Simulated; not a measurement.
MgI2: results and run times by method

MgI2 has 3 atoms, and is taken here as neutral and with spin multiplicity 1. A run at the CCSD(T)/def2-TZVPP level (132 basis functions) took 4.9 s, on 4 threads of an Arm Neoverse V1, building on an earlier run. Every run below took under ten seconds.

Neighbour distances: Mg–I 2.53 Å. Single points, run with an electronic-structure code. Settings: no search from other starts; core potential; started from an earlier run. Each run used 4 threads of an Arm Neoverse V1.

Method     Basis                       Energy (hartree)  Correlation energy (hartree)  HOMO–LUMO gap (eV)  Dipole (D)  Wall time  Notes
PBE-D4     def2-TZVP (132 functions)   −795.49092        –                             4.04                0.02        1.1 s      also forces
B97M-V     def2-TZVP (132 functions)   −795.56138        –                             4.48                –           3.6 s
r²SCAN-D4  def2-TZVP (132 functions)   −795.84985        –                             4.75                –           1.7 s
HF         def2-TZVP (132 functions)   −793.09556        –                             10.73               –           0.95 s
B3LYP-D4   def2-TZVP (132 functions)   −795.85621        –                             5.34                –           1.2 s
PBE0-D4    def2-TZVP (132 functions)   −795.56569        –                             5.84                –           1.2 s
ωB97X-V    def2-TZVP (132 functions)   −795.58154        –                             9.80                –           3.2 s
B2PLYP     def2-TZVP (132 functions)   −795.24349        –                             –                   –           2.1 s      9 frozen orbitals
MP2        def2-TZVP (132 functions)   −794.26948        −1.17390                      –                   –           1.0 s      9 frozen orbitals
RPA@PBE    def2-TZVP (132 functions)   −794.56827        −1.49810                      –                   –           2.1 s      9 frozen orbitals
CCSD(T)    def2-TZVPP (132 functions)  −794.24024        −1.14466                      –                   –           4.9 s      9 frozen orbitals

No ratio to PBE-D4/def2-TZVP is drawn for the higher levels, since the runs differ in settings.

The CCSD(T)/def2-TZVPP run was launched with:
    dft run in.yaml --threads 4 --pin off --events-out ev --progress --plain --max-ram 3916MiB

Each time is the wall time of a single run on a host shared with other jobs, which makes it rough. The times of the program are those of a development build of December 2026. The results hold for the settings shown, and need not be converged.
